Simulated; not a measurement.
Si8HO16: results and run times by method

The system is a supercell of composition Si8HO16 with a charge of +1 per cell. A run at the HSE06 level (25 atoms, 1×1×1 shifted k mesh) finished in 8.8 s, on 8 threads of an Arm Neoverse V2, building on an earlier run. Every run below took under ten seconds.

Cell: 25 atoms, edges of 8.726, 8.726 and 7.186 Å, angles of 65.7°, 65.7° and 48.6°, 14.65 Å³ per atom. Single points with forces, computed with an electronic-structure code. Settings: a 1×1×1 shifted k mesh; no spin polarisation. Hardware for each run: 8 threads of an Arm Neoverse V2.

Method  Basis                         Gap (eV)  Largest force (eV/Å)  Wall time  Notes
LDA     PAW (an earlier set), 420 eV  5.51      0.504                 1.4 s
PBE     PAW (an earlier set), 550 eV  5.71      0.027                 2.0 s
r²SCAN  PAW (an earlier set), 500 eV  6.35      0.386                 2.5 s
HSE06   PAW (an earlier set), 420 eV  7.53      0.524                 8.8 s      started from an earlier run; also populations and analysis of states

No ratio to PBE is drawn for r²SCAN or HSE06, since the runs differ in settings. From LDA to HSE06 the gap goes from 5.51 to 7.53 eV.

The HSE06 run was launched with:
    dft run input.yaml --threads 8 --pin off --max-ram 18841MiB --backend cpu --events-out ev --progress --plain --runs-dir out

Times are wall-clock times, each measured once on a shared host, where other jobs can slow it. The times of the program are those of a development build of December 2026. Gaps lie between the cell's highest filled and lowest empty level on the k mesh. The 1×1×1 mesh is coarse, and a denser one would cost more. Results belong to these settings; their convergence is not shown here.
